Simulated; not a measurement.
# GeSi3H10O at 11 levels of theory: results, times and hardware

GeSi3H10O (SMILES [OH][Ge]([SiH3])([SiH3])[SiH3]) has 15 atoms, and is taken here as neutral and with spin multiplicity 1. A run at the CCSD(T)/def2-SVP level (150 basis functions) needed 27 s, on 4 threads of an Arm Neoverse V1. Every run below took under a minute.

Neighbour distances: Ge–Si 2.38 to 2.39 Å, Ge–O 1.81 Å, Si–H 1.49 Å, O–H 0.96 Å. Single points, run with an electronic-structure code. Each one ran with 4 threads of an Arm Neoverse V1.

| Method | Basis | Energy (hartree) | Correlation energy (hartree) | HOMO–LUMO gap (eV) | Dipole (D) | Wall time | Notes |
| --- | --- | --- | --- | --- | --- | --- | --- |
| BLYP-D4 | def2-TZVPP (345 functions) | −3026.84652 | – | 4.50 | – | 4.3 s |  |
| revPBE-D4 | def2-TZVPP (345 functions) | −3026.47094 | – | 4.52 | – | 4.6 s |  |
| B97M-V | def2-TZVPP (345 functions) | −3026.17143 | – | 4.98 | – | 20 s |  |
| r²SCAN-D4 | def2-TZVPP (345 functions) | −3026.67943 | – | 4.95 | 1.07 | 10 s | also forces |
| HSE06-D4 | def2-TZVPP (345 functions) | −3026.07712 | – | 5.71 | – | 9.5 s |  |
| PBE0-D4 | def2-TZVPP (345 functions) | −3026.10149 | – | 6.47 | – | 9.0 s |  |
| ωB97X-V | def2-TZVPP (345 functions) | −3026.45407 | – | 10.66 | – | 18 s |  |
| B2PLYP | def2-TZVPP (345 functions) | −3026.01324 | – | – | – | 15 s | 25 frozen orbitals |
| MP2 | def2-TZVPP (345 functions) | −3023.82746 | −0.88603 | – | – | 10 s | 25 frozen orbitals |
| RPA@PBE | def2-TZVPP (345 functions) | −3024.40916 | −1.56167 | – | – | 12 s | 25 frozen orbitals |
| CCSD(T) | def2-SVP (150 functions) | −3023.08865 | −0.82162 | – | – | 27 s | 25 frozen orbitals |

At the same numerical settings on the same kind of machine, B2PLYP/def2-TZVPP took about 3.4 times as long as BLYP-D4/def2-TZVPP, MP2/def2-TZVPP about 2.3 times and RPA@PBE/def2-TZVPP about 2.7 times. No ratio to BLYP-D4/def2-TZVPP is drawn for r²SCAN-D4/def2-TZVPP or CCSD(T)/def2-SVP, since the runs differ in settings.

The CCSD(T)/def2-SVP run was launched with `dft run in.yaml --threads 4 --pin off --events-out ev --progress --plain --max-ram 11315MiB`.

Times are wall-clock times, each measured once on a host shared with other jobs, which makes it rough. The times of the program are those of a development build of December 2026. Unless noted, its times include a search for a lower state from other starts. Results belong to these settings; their convergence is not shown here.
